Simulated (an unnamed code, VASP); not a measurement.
# What r²SCAN cost for Rh2PdS4

The system is a crystal of composition Rh2PdS4. A relaxation of cell and atoms at the r²SCAN+rVV10 level (7 atoms, 6×6×6 k mesh) finished in 2.5 h in VASP, with 1 MPI rank on an Intel Xeon.

Starting cell: 7 atoms, space group I422, edges of 5.343 Å, angles of 105.3°, 105.3° and 118.2°, 16.48 Å³ per atom. Relaxation of cell and atoms, computed with VASP 6.6.1. Settings: plane waves to 600 eV with PAW (Pd, Rh_pv, S); a 6×6×6 k mesh; no spin polarisation. r²SCAN+rVV10 took 2.5 h with 1 MPI rank on an Intel Xeon. Result: relaxed volume 17.64 Å³/atom, no gap.

The time of r²SCAN+rVV10 includes a first step with PBE, which took 2.6 min.

Starting cell: 7 atoms, space group P1, edges of 5.376, 5.270 and 5.259 Å, angles of 103.9°, 105.6° and 118.4°, 16.24 Å³ per atom. Relaxation of cell and atoms, run with the unnamed code. Settings: plane waves to 420 eV with PAW; a 4×4×4 k mesh; no spin polarisation; PBEsol. Result: relaxed volume 18.25 Å³/atom, no gap.

Each step of the r²SCAN+rVV10 run was launched with `mpirun -np 1 vasp_std > vasp.out`.

Times are wall-clock times, each measured once on a shared host, where other jobs can slow it. Results belong to these settings; their convergence is not shown here.
